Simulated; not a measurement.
# The cost of calculations on Nb3In

The system is a crystal of composition Nb3In. A relaxation of cell and atoms at the r²SCAN level (4 atoms, 12×12×12 k mesh) finished in 62 s, on 1 thread of a virtual AMD Turin (Zen 5). Every run below took under five minutes.

Starting cell: 4 atoms, space group Pm-3m, edges of 4.228 Å, angles of 90°, 18.90 Å³ per atom. Relaxations of cell and atoms, computed with an electronic-structure code. Settings: a 12×12×12 k mesh; no spin polarisation.

| Method | Basis | Relaxed volume (Å³/atom) | Gap (eV) | Wall time | Hardware |
| --- | --- | --- | --- | --- | --- |
| PBE | PAW, 420 eV | 18.80 | none | 46 s | 1 thread, Arm Neoverse V1 |
| r²SCAN | PAW, 500 eV | 18.63 | none | 62 s | 1 thread, virtual AMD Turin (Zen 5) |

No cost ratio is given, since the runs differ in hardware and settings.

The r²SCAN run was launched with `dft run input.yaml --threads 1 --pin off --max-ram 3072MiB --backend cpu --events-out ev --progress --plain --runs-dir out`.

Times are wall-clock times, each measured once on a host shared with other jobs, which makes it rough. The program was a development build of December 2026, and later builds may differ in speed. Results belong to these settings; their convergence is not shown here.
